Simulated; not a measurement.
# Ti2MnRh at 2 levels of theory: results, times and hardware

The system is a crystal of composition Ti2MnRh. A relaxation of cell and atoms at the r²SCAN level (4 atoms, 14×14×14 k mesh) needed 1.8 min, on 1 thread of an Arm Neoverse V1. Every run below took under five minutes.

Starting cell: 4 atoms, space group Fm-3m, edges of 4.280 Å, angles of 60°, 13.86 Å³ per atom. Relaxations of cell and atoms, run with an electronic-structure code. Settings: a 14×14×14 k mesh; no spin polarisation. Hardware for each run: 1 thread of an Arm Neoverse V1.

| Method | Basis | Relaxed volume (Å³/atom) | Gap (eV) | Wall time |
| --- | --- | --- | --- | --- |
| PBE | PAW, 420 eV | 14.04 | none | 49 s |
| r²SCAN | PAW, 500 eV | 13.82 | none | 1.8 min |

No ratio is drawn from the two times, since the runs differ in settings.

The r²SCAN run was launched with `dft run input.yaml --threads 1 --pin off --max-ram 2560MiB --backend cpu --events-out ev --progress --plain --runs-dir out`.

Each time is the wall time of a single run on a shared host, where other jobs can slow it. The times of the program are those of a development build of December 2026. Results belong to these settings; their convergence is not shown here.
